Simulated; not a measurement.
# The cost of calculations on C2H5Ga

C2H5Ga (SMILES C[CH-][GaH+]) has 8 atoms, and is taken here as neutral and with spin multiplicity 1. A run at the r²SCAN-D4/def2-SVP level (85 basis functions) took 6.1 s, on 2 threads of an AMD EPYC (Zen 3). Every run below took under ten seconds.

Neighbour distances: Ga–C 2.03 Å, C–C 1.53 Å, Ga–H 1.76 Å, C–H 1.09 to 1.12 Å. Single points, run with an electronic-structure code. Hardware for each run: 2 threads of an AMD EPYC (Zen 3).

| Method | Basis | Energy (hartree) | Wall time | Notes |
| --- | --- | --- | --- | --- |
| r²SCAN-D4 | def2-SVP (85 functions) | −2003.58311 | 6.1 s | no search from other starts |
| HF | STO-3G (33 functions) | −1978.38844 | 2.1 s |  |

No ratio is drawn from the two times, since the runs differ in settings. A busy host probably lengthened the run of HF/STO-3G.

The r²SCAN-D4/def2-SVP run was launched with `dft run input.yaml --threads 2 --pin off --max-ram 4350MiB --events-out events.jsonl --progress --plain --runs-dir runs`.

Times are wall-clock times, each measured once on a host shared with other jobs, which makes it rough. The program was a development build of December 2026, and later builds may differ in speed. Unless noted, its times include a search for a lower state from other starts. The results hold for the settings shown, and need not be converged.
